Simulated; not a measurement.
# What PBE and r²SCAN cost for LiWS3

The system is a crystal of composition LiWS3. A run at the r²SCAN level (5 atoms, 6×10×6 k mesh) took 24 s, on 1 thread of an Intel Xeon 6975P-C (Granite Rapids). Every run below took under a minute.

Starting cell: 5 atoms, space group Pm, edges of 5.412, 3.106 and 6.008 Å, angles of 90°, 110.4° and 90°, 18.93 Å³ per atom. Relaxation of cell and atoms, run with an electronic-structure code. Settings: plane waves to 420 eV with PAW; a 4×6×4 k mesh; no spin polarisation. PBE took 32 s on 1 thread of an Intel Xeon 6975P-C (Granite Rapids). Result: relaxed volume 20.23 Å³/atom, no gap.

Another cell: 5 atoms, space group P-6, edges of 6.207, 3.070 and 6.208 Å, angles of 90°, 120° and 90°, 20.49 Å³ per atom. Single point with forces and stress, computed with an electronic-structure code. Settings: plane waves to 500 eV with PAW; a 6×10×6 k mesh; no spin polarisation. r²SCAN took 24 s on 1 thread of an Intel Xeon 6975P-C (Granite Rapids). Result: no gap, pressure −1.3 GPa, largest force 0.192 eV/Å.

The r²SCAN run was launched with `dft run input.yaml --threads 1 --pin off --max-ram 2560MiB --backend cpu --events-out ev --progress --plain --runs-dir out`.

Each time is the wall time of a single run on a host shared with other jobs, which makes it rough. The times of the program are those of a development build of December 2026. The results hold for the settings shown, and need not be converged.
